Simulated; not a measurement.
# CH2FSi at 6 levels of theory: results, times and hardware

CH2FSi (SMILES [CH]=[SiH]F) has 5 atoms, and is taken here as neutral and with spin multiplicity 2. A run at the CCSD(T)/def2-TZVPP level (132 basis functions) needed 27 s, on 2 threads of an Arm Neoverse V2. Every run below took under a minute.

Neighbour distances: Si–F 1.59 Å, Si–C 1.65 Å, Si–H 1.47 Å, C–H 1.07 Å. Single points, computed with an electronic-structure code. Settings: def2-TZVPP (132 functions); unrestricted. Each one ran with 2 threads of an Arm Neoverse V2.

| Method | Energy (hartree) | Correlation energy (hartree) | Wall time | Notes |
| --- | --- | --- | --- | --- |
| PBE-D4 | −428.33960 | – | 2.2 s |  |
| r²SCAN-D4 | −428.54795 | – | 4.1 s |  |
| B3LYP-D4 | −428.66395 | – | 2.2 s |  |
| PBE0-D4 | −428.36898 | – | 2.3 s |  |
| ωB97M-V | −428.57144 | – | 9.0 s |  |
| CCSD(T) | −427.95156 | −0.53504 | 27 s | 7 frozen orbitals |

No ratio to PBE-D4 is drawn for the higher levels, because of different settings or searches for a lower state. ⟨S²⟩ of the unrestricted determinant reaches 0.92, against 0.75 for a pure spin state.

The CCSD(T) run was launched with `dft run in.yaml --threads 2 --pin off --events-out ev --progress --plain --max-ram 4352MiB`.

Each time is the wall time of a single run on a host shared with other jobs, which makes it rough. The program was a development build of December 2026, and later builds may differ in speed. Unless noted, its times include a search for a lower state from other starts. The results hold for the settings shown, and need not be converged.
